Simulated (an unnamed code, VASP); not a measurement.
# V at 4 levels of theory: results, times and hardware

The system is a periodic cell of composition V. A relaxation of cell and atoms at the PBEsol0 level (1 atom, 6×6×6 k mesh) took 8.7 min in the unnamed code, on 2 threads of an Intel Xeon Platinum 8259CL (Cascade Lake).

Starting cell: 1 atom, edges of 2.764, 2.587 and 2.694 Å, angles of 57.8°, 58.5° and 63.8°, 13.54 Å³ per atom. Relaxations of cell and atoms, run with the unnamed code. Further output: fields on a grid. Settings: plane waves to 420 eV with PAW; spin-polarised.
- BLYP-D4 (11×12×12 mesh): 8.6 min on 2 threads of an Intel Xeon at 2.7 GHz; relaxed volume 13.29 Å³/atom, no gap
- PBEsol0 (6×6×6 mesh): 8.7 min on 2 threads of an Intel Xeon Platinum 8259CL (Cascade Lake); relaxed volume 12.79 Å³/atom, no gap

No ratio is drawn from the two times, since the runs differ in hardware and settings.

Starting cell: 1 atom, space group Fm-3m, edges of 2.682 Å, angles of 60°, 13.64 Å³ per atom. Relaxations of cell and atoms, computed with VASP 6.6.1. Settings: plane waves to 600 eV with PAW (V_sv); an 18×18×18 k mesh.
- PBE-D3(BJ) (no spin polarisation): relaxed volume 13.30 Å³/atom, no gap
- r²SCAN (spin-polarised; also populations): relaxed volume 13.76 Å³/atom, no gap

The PBEsol0 run was launched with `dft run input.yaml --threads 2 --pin off --max-ram 5632MiB --backend cpu --events-out ev --progress --plain --runs-dir out`.

Each time is the wall time of a single run on a shared host, where other jobs can slow it. The times of the unnamed code are those of a development build of December 2026. With spin, its times can include a search for a lower state. The 6×6×6 mesh is coarse, and a denser one would cost more. Some runs may not have reached the lowest state. Results belong to these settings; their convergence is not shown here.
